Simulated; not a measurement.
# HfSi3O8: results and run times by method

The system is a crystal of composition HfSi3O8. A run at the HSE06 level (12 atoms, 4×4×2 k mesh) needed 56 s, on one NVIDIA H100 GPU and 2 threads of an AMD EPYC 7R13 (Zen 3). Every run below took under a minute.

Cell: 12 atoms, space group Cm, edges of 5.165, 5.165 and 7.235 Å, angles of 109.4°, 109.4° and 41.1°, 9.88 Å³ per atom. Single points with forces, stress and bands on a path, run with an electronic-structure code. Settings: no spin polarisation. Hardware for each run: one NVIDIA H100 GPU and 2 threads of an AMD EPYC 7R13 (Zen 3).
- PBE (plane waves to 420 eV with PAW; 8×8×4 mesh): 12 s; gap 4.68 eV, pressure 7.3 GPa, largest force 0.228 eV/Å
- r²SCAN (plane waves to 500 eV with PAW; 8×8×4 mesh; also fields on a grid): 15 s; gap 5.20 eV, pressure 0.0 GPa, largest force 0.002 eV/Å
- HSE06 (plane waves to 420 eV with PAW; 4×4×2 mesh): 56 s; gap 6.42 eV, pressure −0.9 GPa, largest force 0.132 eV/Å
- PBE0 (plane waves to 420 eV with PAW; 4×4×2 mesh): 52 s; gap 7.19 eV, pressure −0.9 GPa, largest force 0.134 eV/Å

No ratio to PBE is drawn for r²SCAN, HSE06 or PBE0, since the runs differ in settings.

Starting cell: 12 atoms, space group Cm, edges of 5.231, 5.231 and 7.300 Å, angles of 109.5°, 109.5° and 41°, 10.21 Å³ per atom. Relaxation of cell and atoms, computed with an electronic-structure code. Settings: plane waves to 500 eV with PAW; an 8×8×4 k mesh; no spin polarisation. r²SCAN took 29 s on one NVIDIA H100 GPU and 2 threads of an AMD EPYC 7R13 (Zen 3). Result: relaxed volume 9.88 Å³/atom, gap 5.20 eV.

Each time is the wall time of a single run on a host shared with other jobs, which makes it rough. Other jobs may have used the GPU too. The times of the program are those of a development build of December 2026. Gaps are read on the k mesh, which can miss the band edges. The results hold for the settings shown, and need not be converged.
